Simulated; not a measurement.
# Timings for Mo5: PBE, MP2 and more

Mo5 has 5 atoms, and is taken here as neutral and with spin multiplicity 5, which need not be its ground state. A run at the MP2/def2-TZVP level (200 basis functions) needed 28 s, on 4 threads of an Arm Neoverse V1, building on an earlier run. Every run below took under a minute.

Neighbour distances: Mo–Mo 2.33 to 3.44 Å. Single points, computed with an electronic-structure code. Settings: def2-TZVP (200 functions); unrestricted; no search from other starts; core potential; started from an earlier run. Each run used 4 threads of an Arm Neoverse V1.
- PBE-D4: 14 s; energy −341.15752 hartree
- r²SCAN-D4: 27 s; energy −341.12419 hartree
- CAM-B3LYP-D4: 47 s; energy −340.56097 hartree
- PBE0-D4: 26 s; energy −340.85151 hartree
- r²SCANh-D4: 40 s; energy −340.99280 hartree
- MP2 (no frozen orbitals): 28 s; energy −339.36728 hartree, correlation energy −1.82880 hartree

No ratio to PBE-D4 is drawn for the higher levels, because of a start from an earlier run. ⟨S²⟩ of the unrestricted determinant reaches 14.69, against 6.00 for a pure spin state.

The MP2 run was launched with `dft run in.yaml --threads 4 --pin off --events-out ev --progress --plain --max-ram 4787MiB`.

Times are wall-clock times, each measured once on a host shared with other jobs, which makes it rough. The times of the program are those of a development build of December 2026. The results hold for the settings shown, and need not be converged.
